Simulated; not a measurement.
# Timings for Ti5TaN6: PBE and r²SCAN

The system is a crystal of composition Ti5TaN6. A run at the r²SCAN level (12 atoms, 12×12×4 k mesh) needed 87 s, on 4 threads of an Intel Xeon at 2.5 GHz (Skylake/Cascade Lake). Every run below took under five minutes.

Cell: 12 atoms, space group P-3m1, edges of 3.019, 3.019 and 14.880 Å, angles of 90°, 90° and 120°, 9.79 Å³ per atom. Single points with forces and stress, computed with an electronic-structure code. Settings: no spin polarisation. Each one ran with 4 threads of an Intel Xeon at 2.5 GHz (Skylake/Cascade Lake).

| Method | Basis | k mesh | Gap (eV) | Pressure (GPa) | Largest force (eV/Å) | Wall time | Notes |
| --- | --- | --- | --- | --- | --- | --- | --- |
| PBE | PAW, 420 eV | 12×12×2 | none | 0.1 | 0.004 | 8.6 s |  |
| r²SCAN | PAW, 500 eV | 12×12×4 | none | −3.3 | 0.040 | 87 s | also bands on a path, DOS and populations |

No cost ratio is given, since the runs differ in settings.

The r²SCAN run was launched with `dft run input.yaml --threads 4 --pin off --max-ram 8192MiB --backend cpu --events-out ev --progress --plain --runs-dir out`.

Times are wall-clock times, each measured once on a host shared with other jobs, which makes it rough. The times of the program are those of a development build of December 2026. The results hold for the settings shown, and need not be converged.
